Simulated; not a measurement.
# How long does CCSD(T) take for C4HClF3NS?

C4HClF3NS (SMILES FC(F)(F)c1ncc(Cl)s1) has 11 atoms, and is taken here as neutral and with spin multiplicity 1. A run at the CCSD(T)/def2-SVP level (153 basis functions) took 3.0 min, on 2 threads of an Intel Xeon at 2.5 GHz (Skylake/Cascade Lake). Every run below took under five minutes.

Neighbour distances include: C–Cl 1.71 Å, C–S 1.74 to 1.75 Å, C–F 1.35 to 1.36 Å, C–N 1.31 to 1.36 Å. Single points, run with an electronic-structure code. Each one ran with 2 threads of an Intel Xeon at 2.5 GHz (Skylake/Cascade Lake).

| Method | Basis | Energy (hartree) | Correlation energy (hartree) | Wall time | Notes |
| --- | --- | --- | --- | --- | --- |
| MP2 | def2-TZVPP (346 functions) | −1363.97950 | −1.92512 | 59 s | 18 frozen orbitals |
| CCSD(T) | def2-SVP (153 functions) | −1362.72376 | −1.57920 | 3.0 min | 18 frozen orbitals |

No cost ratio is given, since the runs differ in settings.

Another geometry was used too. Neighbour distances include: C–Cl 1.70 Å, C–S 1.74 Å, C–F 1.33 to 1.34 Å, C–N 1.29 to 1.34 Å. Single point, run with an electronic-structure code. Settings: def2-SVP (153 functions); no search from other starts. r²SCAN-D4 took 6.6 s on 2 threads of an Intel Xeon at 2.5 GHz (Skylake/Cascade Lake). Result: energy −1364.75065 hartree, HOMO–LUMO gap 4.25 eV.

The CCSD(T)/def2-SVP run was launched with `dft run input.yaml --threads 2 --pin off --max-ram 5220MiB --events-out events.jsonl --progress --plain --runs-dir runs`.

Each time is the wall time of a single run on a shared host, where other jobs can slow it. The times of the program are those of a development build of December 2026. Unless noted, its times include a search for a lower state from other starts. Results belong to these settings; their convergence is not shown here.
